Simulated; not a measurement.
# C2H6O2: results and run times by method

C2H6O2 (SMILES C.O=CO) has 10 atoms, and is taken here as neutral and with spin multiplicity 1. A run at the CCSD(T)/def2-TZVPPD level (256 basis functions) finished in 33 s, on 4 threads of an AMD EPYC 9R45 (Zen 5).

Neighbour distances: C–O 1.19 to 1.34 Å, O–H 0.97 Å, C–H 1.09 to 1.10 Å. No bond of normal length joins CH4 and CH2O2, which come within 2.82 Å. Single points, computed with an electronic-structure code. Each run used 4 threads of an AMD EPYC 9R45 (Zen 5).

| Method | Basis | Energy (hartree) | Correlation energy (hartree) | HOMO–LUMO gap (eV) | Wall time | Notes |
| --- | --- | --- | --- | --- | --- | --- |
| PBE-D4 | def2-TZVPPD (256 functions) | −230.11675 | – | – | 0.60 s |  |
| revPBE-D4 | def2-TZVPPD (256 functions) | −230.32736 | – | – | 0.65 s |  |
| B97M-V | def2-TZVPPD (256 functions) | −230.33380 | – | – | 1.9 s |  |
| r²SCAN-D4 | def2-TZVPPD (256 functions) | −230.25622 | – | – | 0.90 s |  |
| HF | STO-3G (26 functions) | −225.94044 | – | – | 0.05 s |  |
| B3LYP-D4 | def2-TZVPPD (256 functions) | −230.39622 | – | – | 0.80 s |  |
| PBE0-D4 | def2-TZVPPD (256 functions) | −230.12211 | – | 8.32 | 0.80 s |  |
| ωB97M-V | def2-TZVPPD (256 functions) | −230.28587 | – | – | 2.2 s |  |
| B2PLYP | def2-TZVPPD (256 functions) | −230.21065 | – | – | 1.7 s | 4 frozen orbitals |
| MP2 | def2-QZVPPD (456 functions) | −229.96326 | −0.88716 | – | 6.5 s | 4 frozen orbitals |
| CCSD(T) | def2-TZVPPD (256 functions) | −229.95390 | −0.88792 | – | 33 s | 4 frozen orbitals |

With matching settings and hardware, ωB97M-V/def2-TZVPPD took about 1.2 times as long as B97M-V/def2-TZVPPD, B2PLYP/def2-TZVPPD about 0.89 times and CCSD(T)/def2-TZVPPD about 17 times. A ratio under one can come from fewer iterations or a quieter host. No ratio to B97M-V/def2-TZVPPD is drawn for B3LYP-D4/def2-TZVPPD, PBE0-D4/def2-TZVPPD or MP2/def2-QZVPPD, because of different settings or a very short run.

The CCSD(T)/def2-TZVPPD run was launched with `dft run in.yaml --threads 4 --pin off --events-out ev --progress --plain --max-ram 9574MiB`.

Times are wall-clock times, each measured once on a shared host, where other jobs can slow it. The program was a development build of December 2026, and later builds may differ in speed. Unless noted, its times include a search for a lower state from other starts. Results belong to these settings; their convergence is not shown here.
